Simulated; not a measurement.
# What LDA and HSE06 cost for W2Se3S

The system is a crystal of composition W2Se3S. A run at the HSE06 level (6 atoms, 9×9×2 k mesh) took 2.1 min, on 4 threads of an Intel Xeon 6975P-C (Granite Rapids).

Starting cell: 6 atoms, space group P3m1, edges of 3.299, 3.299 and 13.444 Å, angles of 90°, 90° and 120°, 21.11 Å³ per atom. Relaxations of cell and atoms, run with an electronic-structure code. Settings: a 9×9×2 k mesh; no spin polarisation.

| Method | Basis | Relaxed volume (Å³/atom) | Gap (eV) | Wall time | Hardware |
| --- | --- | --- | --- | --- | --- |
| LDA | PAW, 420 eV | 18.92 | 0.92 | 19 s | 4 threads, Intel Xeon Platinum 8488C (Sapphire Rapids) |
| PBEsol | PAW, 420 eV | 19.89 | 1.11 | 38 s | 4 threads, Intel Xeon Platinum 8259CL (Cascade Lake) |
| r²SCAN+rVV10 | PAW, 500 eV | 20.00 | 1.07 | 2.4 min | 4 threads, Intel Xeon Platinum 8259CL (Cascade Lake) |

No ratio to LDA is drawn for r²SCAN+rVV10, since the runs differ in hardware and settings.

Another cell: 6 atoms, space group P3m1, edges of 3.177, 3.177 and 12.053 Å, angles of 90°, 90° and 120°, 17.56 Å³ per atom. Single points with forces, stress and bands on a path, computed with an electronic-structure code. Settings: plane waves to 420 eV with PAW; no spin polarisation.

| Method | k mesh | Gap (eV) | Pressure (GPa) | Largest force (eV/Å) | Wall time | Hardware | Notes |
| --- | --- | --- | --- | --- | --- | --- | --- |
| LDA-D3(BJ) | 15×15×4 | 0.54 | 0.0 | 0.001 | 12 s | 4 threads, Intel Xeon Platinum 8488C (Sapphire Rapids) |  |
| HSE06 | 9×9×2 | 1.14 | 9.3 | 0.113 | 2.1 min | 4 threads, Intel Xeon 6975P-C (Granite Rapids) | also fields on a grid |

No cost ratio is given, since the runs differ in hardware and settings.

The HSE06 run was launched with `dft run input.yaml --threads 4 --pin off --max-ram 6144MiB --backend cpu --events-out ev --progress --plain --runs-dir out`.

Times are wall-clock times, each measured once on a shared host, where other jobs can slow it. The program was a development build of December 2026, and later builds may differ in speed. Gaps are read on the k mesh, which can miss the band edges. Results belong to these settings; their convergence is not shown here.
